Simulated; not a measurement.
# What PBE and CCSD(T) cost for C7H12

C7H12 has 19 atoms, and is taken here with a charge of +1 and with spin multiplicity 2. A run at the CCSD(T)/def2-TZVPP level (385 basis functions) took 3.1 min, on one NVIDIA H100 GPU and 2 threads of an AMD EPYC 7R13 (Zen 3).

Neighbour distances: C–C 1.33 to 1.53 Å, C–H 1.08 to 1.10 Å. Single points, run with an electronic-structure code. Settings: unrestricted. Hardware for each run: one NVIDIA H100 GPU and 2 threads of an AMD EPYC 7R13 (Zen 3).

| Method | Basis | Energy (hartree) | Correlation energy (hartree) | Wall time | Notes |
| --- | --- | --- | --- | --- | --- |
| PBE-D4 | def2-TZVPP (385 functions) | −273.36503 | – | 7.5 s |  |
| r²SCAN-D4 | def2-TZVPP (385 functions) | −273.56988 | – | 9.5 s |  |
| B3LYP-D4 | def2-TZVPP (385 functions) | −273.76612 | – | 5.5 s |  |
| PBE0-D4 | def2-TZVPP (385 functions) | −273.40871 | – | 5.0 s |  |
| ωB97M-V | def2-TZVPP (385 functions) | −273.58391 | – | 8.0 s |  |
| B2PLYP | def2-TZVPP (385 functions) | −273.46544 | – | 7.0 s | 7 frozen orbitals |
| MP2 | def2-QZVPP (759 functions) | −273.07461 | −1.19203 | 13 s | 7 frozen orbitals |
| CCSD(T) | def2-TZVPP (385 functions) | −273.11346 | −1.24318 | 3.1 min | 7 frozen orbitals |

No ratio to PBE-D4/def2-TZVPP is drawn for the higher levels, because of different settings or searches for a lower state.

The CCSD(T)/def2-TZVPP run was launched with `dft run in.yaml --threads 2 --pin off --events-out ev --progress --plain --max-ram 32768MiB --backend cuda --devices 0, --max-vram 18GiB`.

Each time is the wall time of a single run on a shared host, where other jobs can slow it. Other jobs may have used the GPU too. The program was a development build of December 2026, and later builds may differ in speed. Unless noted, its times include a search for a lower state from other starts. Results belong to these settings; their convergence is not shown here.
